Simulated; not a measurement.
# Timings for Sr8YTi7HO24: PBEsol and HSE06

The system is a supercell of composition Sr8YTi7HO24. A run at the HSE06 level (41 atoms, 1×1×1 shifted k mesh) finished in 88 s, on 7 threads of an Arm Neoverse V2.

Starting cell: 41 atoms, edges of 7.783 Å, angles of 90°, 11.50 Å³ per atom. Relaxation of the atoms, run with an electronic-structure code. Further output: populations. Settings: plane waves to 420 eV with PAW; a 1×1×1 shifted k mesh; no spin polarisation; symmetry off. PBEsol took 1.8 min on 7 threads of an Arm Neoverse V2. Result: gap 2.72 eV.

Cell: 41 atoms, edges of 7.783 Å, angles of 90°, 11.50 Å³ per atom. Its atoms' positions may differ from those above. Single point with forces, populations and analysis of states, computed with an electronic-structure code. Settings: plane waves to 420 eV with PAW; a 1×1×1 shifted k mesh; no spin polarisation; symmetry off. HSE06 took 88 s on 7 threads of an Arm Neoverse V2. Result: gap 4.33 eV, largest force 0.778 eV/Å.

The forces show that the atoms are well away from equilibrium.

Times are wall-clock times, each measured once on a shared host, where other jobs can slow it. The times of the program are those of a development build of December 2026. Gaps lie between the cell's highest filled and lowest empty level on the k mesh. The 1×1×1 mesh is coarse, and a denser one would cost more. Results belong to these settings; their convergence is not shown here.
